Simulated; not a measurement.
# C5H4BrNO2 at 4 levels of theory: results, times and hardware

C5H4BrNO2 (SMILES O=C1C=C(Br)NC(=O)C1) has 13 atoms, and is taken here as neutral and with spin multiplicity 1. A run at the CCSD(T)/def2-SVP level (164 basis functions) finished in 2.3 min, on 2 threads of an Intel Xeon at 2.7 GHz. Every run below took under five minutes.

Neighbour distances include: C–Br 1.90 Å, C–O 1.21 to 1.22 Å, C–N 1.38 to 1.40 Å, C–C 1.35 to 1.53 Å. Single points, computed with an electronic-structure code. Each run used 2 threads of an Intel Xeon at 2.7 GHz.
- PBE0 (def2-SVPD, 239 functions; also forces): 17 s; energy −2970.98840 hartree, HOMO–LUMO gap 5.25 eV, dipole 3.11 D
- MP2 (def2-TZVPP, 352 functions; 17 frozen orbitals): 33 s; energy −2970.12505 hartree, correlation energy −1.70939 hartree
- CCSD(T) (def2-SVP, 164 functions; 17 frozen orbitals): 2.3 min; energy −2969.11779 hartree, correlation energy −1.47674 hartree

No ratio to PBE0/def2-SVPD is drawn for MP2/def2-TZVPP or CCSD(T)/def2-SVP, since the runs differ in settings.

Another geometry was used too. Neighbour distances include: C–Br 1.90 Å, C–O 1.20 to 1.21 Å, C–N 1.36 to 1.38 Å, C–C 1.34 to 1.52 Å. Single point, run with an electronic-structure code. Settings: def2-SVP (164 functions); no search from other starts. r²SCAN-D4 took 4.2 s on 2 threads of an Intel Xeon at 2.7 GHz. Result: energy −2971.48050 hartree, HOMO–LUMO gap 3.29 eV.

The CCSD(T)/def2-SVP run was launched with `dft run input.yaml --threads 2 --pin off --max-ram 5220MiB --events-out events.jsonl --progress --plain --runs-dir runs`.

Each time is the wall time of a single run on a shared host, where other jobs can slow it. The program was a development build of December 2026, and later builds may differ in speed. Unless noted, its times include a search for a lower state from other starts. Results belong to these settings; their convergence is not shown here.
